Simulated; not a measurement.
# The cost of calculations on Ti3O8

Ti3O8 has 11 atoms, and is taken here as neutral and with spin multiplicity 3, which need not be its ground state. A run at the MP2/def2-SVP level (205 basis functions) needed 25 s, on 4 threads of an AMD EPYC 7B13 (Zen 3), building on an earlier run. Every run below took under five minutes.

Neighbour distances: Ti–Ti 3.27 to 3.54 Å, Ti–O 1.61 to 2.09 Å, O–O 1.45 Å. Single points, run with an electronic-structure code. Settings: unrestricted; no search from other starts; started from an earlier run. Each run used 4 threads of an AMD EPYC 7B13 (Zen 3).
- PBE-D4 (def2-TZVP, 383 functions): 21 s; energy −3149.52458 hartree
- r²SCAN-D4 (def2-TZVP, 383 functions): 56 s; energy −3150.36984 hartree
- LC-ωPBE (def2-TZVP, 383 functions): 75 s; energy −3149.69557 hartree
- PBE0-D4 (def2-TZVP, 383 functions): 41 s; energy −3149.42277 hartree
- r²SCAN0-D4 (def2-TZVP, 383 functions): 65 s; energy −3150.07792 hartree
- MP2 (def2-SVP, 205 functions; 23 frozen orbitals): 25 s; energy −3145.69875 hartree, correlation energy −2.34108 hartree

No ratio to PBE-D4/def2-TZVP is drawn for the higher levels, because of different settings or a start from an earlier run. ⟨S²⟩ of the unrestricted determinant reaches 2.67, against 2.00 for a pure spin state.

The MP2/def2-SVP run was launched with `dft run in.yaml --threads 4 --pin off --events-out ev --progress --plain --max-ram 6963MiB`.

Each time is the wall time of a single run on a host shared with other jobs, which makes it rough. The program was a development build of December 2026, and later builds may differ in speed. The results hold for the settings shown, and need not be converged.
